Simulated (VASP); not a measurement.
What PBEsol and r²SCAN cost for BaH2

The system is a periodic cell of composition BaH2. A run at the r²SCAN level (24 atoms, 3×3×2 k mesh) took 22 min in VASP, with 1 MPI rank on an Intel Xeon.

Cell: 24 atoms, space group P1, edges of 8.873, 8.873 and 6.003 Å, angles of 90°, 90° and 120°, 17.05 Å³ per atom. Single point with forces, stress and fields on a grid, computed with VASP 6.6.1. Settings: plane waves to 400 eV with PAW (Ba_sv, H); a 3×3×2 k mesh; no spin polarisation. PBEsol took 3.6 min with 1 MPI rank on an Intel Xeon. Result: gap 1.45 eV, pressure −1.0 GPa, largest force 0.329 eV/Å.

Cell: 24 atoms, space group P1, edges of 8.873, 8.873 and 6.003 Å, angles of 90°, 90° and 120°, 17.05 Å³ per atom. Its atoms' positions may differ from those above. Single point with forces, stress and fields on a grid, computed with VASP 6.6.1. Settings: plane waves to 520 eV with PAW (Ba_sv, H); a 3×3×2 k mesh; no spin polarisation. r²SCAN took 22 min with 1 MPI rank on an Intel Xeon. Result: gap 2.17 eV, pressure 1.2 GPa, largest force 0.411 eV/Å.

The time of r²SCAN includes a first step with PBE, which took 7.3 min.

Each step of the r²SCAN run was launched with:
    mpirun -np 1 vasp_std > vasp.out

Times are wall-clock times, each measured once on a shared host, where other jobs can slow it. Gaps are read on the k mesh, which can miss the band edges. Results belong to these settings; their convergence is not shown here.
